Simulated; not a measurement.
BSiH4I at 11 levels of theory: results, times and hardware

BSiH4I (SMILES [SiH3]BI) has 7 atoms, and is taken here as neutral and with spin multiplicity 1. A run at the CCSD(T)/def2-TZVPP level (179 basis functions) took 50 s, on 2 threads of an Arm Neoverse V2. Every run below took under a minute.

Neighbour distances: B–I 2.11 Å, B–Si 2.01 Å, Si–H 1.49 Å, B–H 1.19 Å. Single points, computed with an electronic-structure code. Settings: core potential. Each one ran with 2 threads of an Arm Neoverse V2.

Method        Basis                       Energy (hartree)  Correlation energy (hartree)  HOMO–LUMO gap (eV)  Dipole (D)  Wall time  Notes
BLYP-D4       def2-TZVPP (179 functions)  −614.39614        –                             2.84                –           1.6 s
revPBE-D4     def2-TZVPP (179 functions)  −614.45194        –                             2.84                –           1.6 s
B97M-V        def2-TZVPP (179 functions)  −614.38626        –                             3.29                –           8.0 s
r²SCAN-D4     def2-TZVPP (179 functions)  −614.53403        –                             3.26                0.28        4.1 s      also forces
CAM-B3LYP-D4  def2-TZVPP (179 functions)  −614.45606        –                             7.14                –           2.5 s
HSE06-D4      def2-TZVPP (179 functions)  −614.30852        –                             4.00                –           2.5 s
PBE0-D4       def2-TZVPP (179 functions)  −614.31933        –                             4.77                –           1.9 s
B2PLYP        def2-TZVPP (179 functions)  −614.14518        –                             –                   –           4.2 s      10 frozen orbitals
MP2           def2-QZVPP (329 functions)  −613.54649        −0.91187                      –                   –           11 s       10 frozen orbitals
RPA@PBE       def2-TZVPP (179 functions)  −613.65929        −1.07617                      –                   –           3.9 s      10 frozen orbitals
CCSD(T)       def2-TZVPP (179 functions)  −613.37558        −0.75220                      –                   –           50 s       10 frozen orbitals

With matching settings and hardware, B2PLYP/def2-TZVPP took about 2.7 times as long as BLYP-D4/def2-TZVPP, RPA@PBE/def2-TZVPP about 2.5 times and CCSD(T)/def2-TZVPP about 32 times. No ratio to BLYP-D4/def2-TZVPP is drawn for r²SCAN-D4/def2-TZVPP or MP2/def2-QZVPP, since the runs differ in settings.

The CCSD(T)/def2-TZVPP run was launched with:
    dft run in.yaml --threads 2 --pin off --events-out ev --progress --plain --max-ram 4352MiB

Each time is the wall time of a single run on a shared host, where other jobs can slow it. The times of the program are those of a development build of December 2026. Unless noted, its times include a search for a lower state from other starts. Results belong to these settings; their convergence is not shown here.
